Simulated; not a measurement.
# NiP2H8: results and run times by method

NiP2H8 has 11 atoms, and is taken here with a charge of +1 and with spin multiplicity 2. A run at the PBE-QIDH/def2-TZVP level (167 basis functions) finished in 9.0 s, on 2 threads of an Intel Xeon 6975P-C (Granite Rapids), building on an earlier run. Every run below took under a minute.

Neighbour distances: Ni–P 2.09 Å, Ni–H 1.51 to 1.53 Å, P–H 1.44 Å. Single points, run with an electronic-structure code. Settings: def2-TZVP (167 functions); unrestricted; no search from other starts; started from an earlier run. Each run used 2 threads of an Intel Xeon 6975P-C (Granite Rapids).

| Method | Energy (hartree) | Wall time | Notes |
| --- | --- | --- | --- |
| PBE-D4 | −2195.01921 | 3.9 s |  |
| B97M-V | −2195.07214 | 23 s |  |
| r²SCAN-D4 | −2195.51679 | 6.5 s |  |
| HSE06-D4 | −2195.04693 | 11 s |  |
| PBE0-D4 | −2195.06708 | 11 s |  |
| ωB97X-V | −2195.29847 | 28 s |  |
| PBE-QIDH | −2194.69148 | 9.0 s | 15 frozen orbitals |

No ratio to PBE-D4 is drawn for the higher levels, because of a start from an earlier run.

The PBE-QIDH run was launched with `dft run in.yaml --threads 2 --pin off --events-out ev --progress --plain --max-ram 4352MiB`.

Times are wall-clock times, each measured once on a host shared with other jobs, which makes it rough. The program was a development build of December 2026, and later builds may differ in speed. The results hold for the settings shown, and need not be converged.
